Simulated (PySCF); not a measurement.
# Timings for C5H8Se: ωB97X and M06-2X

C5H8Se (SMILES [CH]=[C+]CC[Se]C) has 14 atoms, and is taken here with a charge of +1 and with spin multiplicity 2. A run at the M06-2X/ma-def2-SVP level (166 basis functions) needed 87 s in PySCF, on 1 thread of an Intel Xeon at 2.5 GHz. Every run below took under five minutes.

Neighbour distances: C–Se 1.91 to 1.93 Å, C–C 1.21 to 1.54 Å, C–H 1.08 to 1.11 Å. Single points, computed with PySCF 2.14.0 (with in-house routines). Settings: ma-def2-SVP (166 functions); unrestricted; density fitting. Each run used 1 thread of an Intel Xeon at 2.5 GHz.
- M06-2X (continuum solvent, dichloromethane): 87 s; energy −2596.09947 hartree
- ωB97X-D3(BJ): 55 s; energy −2596.12531 hartree

No ratio is drawn from the two times, since the runs differ in settings.

Times are wall-clock times, each measured once on a shared host, where other jobs can slow it. Results belong to these settings; their convergence is not shown here.
